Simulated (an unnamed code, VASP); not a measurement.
# How long does r²SCAN take for KCrF3?

The system is a crystal of composition KCrF3. A run at the r²SCAN level (5 atoms, 6×6×6 k mesh) finished in 5.9 min in VASP, with 1 MPI rank on an AMD EPYC (Zen 5).

Cell: 5 atoms, space group Pm-3m, edges of 4.220 Å, angles of 90°, 15.03 Å³ per atom. Single points with populations, run with VASP 6.6.1. Settings: spin-polarised.

| Method | Basis | k mesh | Gap (eV) | Pressure (GPa) | Net moment (μB) | Wall time | Hardware | Notes |
| --- | --- | --- | --- | --- | --- | --- | --- | --- |
| PBE+U | PAW (Cr_pv, F, K_sv), 600 eV | 6×6×6 | none | 0.0 | 4.00 | 1.7 min | 1 MPI rank, Intel Xeon Platinum 8488C (Sapphire Rapids) | U = 3.7 eV on Cr; also fields on a grid |
| PBEsol | PAW (Cr_pv, F, K_sv), 600 eV | 10×10×10 | none | −4.6 | 4.00 | 6.9 min | 1 MPI rank, AMD EPYC (Zen 4) |  |
| r²SCAN | PAW (Cr_pv, F, K_sv), 660 eV | 6×6×6 | none | −4.3 | 4.00 | 5.9 min | 1 MPI rank, AMD EPYC (Zen 5) | also fields on a grid |

No ratio to PBE+U is drawn for r²SCAN, since the runs differ in hardware and settings. The time of r²SCAN includes a first step with PBE, which took 89 s.

Starting cell: 5 atoms, space group Pm-3m, edges of 4.183 Å, angles of 90°, 14.64 Å³ per atom. Relaxation of the atoms, computed with the unnamed code. Further output: DOS, Bader charges, populations and fields on a grid. Settings: plane waves to 500 eV with PAW; a 6×6×6 k mesh; spin-polarised; symmetry off; started from an earlier run; r²SCAN+U (U = 5.49 eV on Cr) on 2 threads of an Arm Neoverse V2. Result: gap 2.28 eV, net moment 4.00 μB.

Each step of the r²SCAN run was launched with `mpirun -np 1 vasp_std > vasp.out`.

Times are wall-clock times, each measured once on a host shared with other jobs, which makes it rough. Gaps are read on the k mesh, which can miss the band edges. Results belong to these settings; their convergence is not shown here.
